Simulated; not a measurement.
# How long does r²SCAN take for CCl2SiSn?

CCl2SiSn (SMILES Cl[Si]=[C]=[Sn+][Cl]) has 5 atoms, and is taken here with a charge of +1 and with spin multiplicity 2. A run at the r²SCAN-D4/def2-SVP level (94 basis functions) finished in 2.6 s, on 2 threads of an Intel Xeon Platinum 8375C (Ice Lake). Every run below took under ten seconds.

Neighbour distances: Sn–Cl 2.34 Å, Sn–C 2.41 Å, Si–Cl 1.92 Å, Si–C 1.73 Å. Single points, computed with an electronic-structure code. Settings: unrestricted. Each run used 2 threads of an Intel Xeon Platinum 8375C (Ice Lake).

| Method | Basis | Energy (hartree) | Wall time | Notes |
| --- | --- | --- | --- | --- |
| r²SCAN-D4 | def2-SVP (94 functions) | −1461.51428 | 2.6 s | no search from other starts; core potential |
| HF | STO-3G (59 functions) | −7195.19885 | 8.4 s |  |

No cost ratio is given, since the runs differ in settings. ⟨S²⟩ of the unrestricted determinant reaches 1.55, against 0.75 for a pure spin state.

The r²SCAN-D4/def2-SVP run was launched with `dft run input.yaml --threads 2 --pin off --max-ram 4350MiB --events-out events.jsonl --progress --plain --runs-dir runs`.

Each time is the wall time of a single run on a shared host, where other jobs can slow it. The times of the program are those of a development build of December 2026. Unless noted, its times include a search for a lower state from other starts. Results belong to these settings; their convergence is not shown here.
